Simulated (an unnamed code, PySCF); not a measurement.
# Timings for CHBF3N: PBE and PBE0

CHBF3N has 7 atoms, and is taken here as neutral and with spin multiplicity 1. An NMR calculation at the PBE0/pcSseg-2 level (230 basis functions) needed 15 s in PySCF, on 1 thread of an AMD EPYC 9R45 (Zen 5).

Neighbour distances: B–F 1.35 Å, C–N 1.14 Å, B–N 1.79 Å, C–H 1.08 Å. NMR calculation with field gradients, computed with PySCF 2.14.0 (with in-house routines). Settings: pcSseg-2 (230 functions); density fitting. PBE0 took 15 s on 1 thread of an AMD EPYC 9R45 (Zen 5). Result: mean C shielding 80.5 ppm, mean H shielding 27.74 ppm, HOMO–LUMO gap 8.94 eV.

Neighbour distances at the start: B–F 1.32 to 1.33 Å, C–N 1.14 Å, B–N 1.84 Å, C–H 1.06 Å. Geometry optimisation, computed with the unnamed code. Settings: def2-SVP (89 functions); PBE-D4. Result: energy −417.24128 hartree, dipole 5.88 D.

Each time is the wall time of a single run on a host shared with other jobs, which makes it rough. The unnamed code was a development build of December 2026. The results hold for the settings shown, and need not be converged.
